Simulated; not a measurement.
# C2H5F2N: results and run times by method

C2H5F2N (SMILES [NH3+]C[C](F)F) has 10 atoms, and is taken here with a charge of +1 and with spin multiplicity 2. A run at the CCSD(T)/def2-SVP level (95 basis functions) needed 17 s, on 2 threads of an Intel Xeon 6975P-C (Granite Rapids). Every run below took under a minute.

Neighbour distances include: C–F 1.32 Å, C–N 1.54 Å, C–C 1.49 Å, N–H 1.03 Å. Single points, run with an electronic-structure code. Settings: unrestricted. Each one ran with 2 threads of an Intel Xeon 6975P-C (Granite Rapids).

| Method | Basis | Energy (hartree) | Correlation energy (hartree) | Wall time | Notes |
| --- | --- | --- | --- | --- | --- |
| PBE0 | def2-TZVPD (236 functions) | −333.12950 | – | 7.2 s | also forces |
| MP2 | def2-TZVPP (225 functions) | −332.83264 | −1.00706 | 4.5 s | 5 frozen orbitals |
| CCSD(T) | def2-SVP (95 functions) | −332.26554 | −0.84390 | 17 s | 5 frozen orbitals |

No ratio to PBE0/def2-TZVPD is drawn for MP2/def2-TZVPP or CCSD(T)/def2-SVP, since the runs differ in settings.

Another geometry was used too. Neighbour distances include: C–F 1.32 Å, C–N 1.54 Å, C–C 1.47 Å, N–H 1.03 Å. Single point, computed with an electronic-structure code. Settings: def2-SVP (95 functions); unrestricted; no search from other starts. r²SCAN-D4 took 2.2 s on 2 threads of an Intel Xeon 6975P-C (Granite Rapids). Result: energy −332.91689 hartree.

The CCSD(T)/def2-SVP run was launched with `dft run input.yaml --threads 2 --pin off --max-ram 4350MiB --events-out events.jsonl --progress --plain --runs-dir runs`.

Times are wall-clock times, each measured once on a shared host, where other jobs can slow it. The program was a development build of December 2026, and later builds may differ in speed. Unless noted, its times include a search for a lower state from other starts. The results hold for the settings shown, and need not be converged.
